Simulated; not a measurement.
# What PBE and CCSD(T) cost for CHS2

CHS2 has 4 atoms, and is taken here with a charge of +1 and with spin multiplicity 1. A run at the CCSD(T)/def2-TZVPP level (129 basis functions) finished in 9.5 s, on 2 threads of an Intel Xeon Platinum 8259CL (Cascade Lake). Every run below took under ten seconds.

Neighbour distances: S–S 2.06 Å, C–S 1.65 to 1.94 Å, S–H 1.36 Å. Single points, computed with an electronic-structure code. Settings: def2-TZVPP (129 functions). Each run used 2 threads of an Intel Xeon Platinum 8259CL (Cascade Lake).

| Method | Energy (hartree) | Correlation energy (hartree) | HOMO–LUMO gap (eV) | Wall time | Notes |
| --- | --- | --- | --- | --- | --- |
| PBE-D4 | −834.32174 | – | – | 1.6 s |  |
| r²SCAN-D4 | −834.62154 | – | – | 2.7 s |  |
| B3LYP-D4 | −834.73233 | – | – | 2.1 s |  |
| PBE0-D4 | −834.37398 | – | 5.32 | 2.1 s |  |
| ωB97M-V | −834.64369 | – | – | 4.7 s |  |
| CCSD(T) | −833.66975 | −0.54065 | – | 9.5 s | 11 frozen orbitals |

On like hardware and at like settings, r²SCAN-D4 took about 1.7 times as long as PBE-D4, ωB97M-V about 3.0 times and CCSD(T) about 6.1 times.

The CCSD(T) run was launched with `dft run in.yaml --threads 2 --pin off --events-out ev --progress --plain --max-ram 4352MiB`.

Each time is the wall time of a single run on a shared host, where other jobs can slow it. The program was a development build of December 2026, and later builds may differ in speed. Unless noted, its times include a search for a lower state from other starts. Results belong to these settings; their convergence is not shown here.
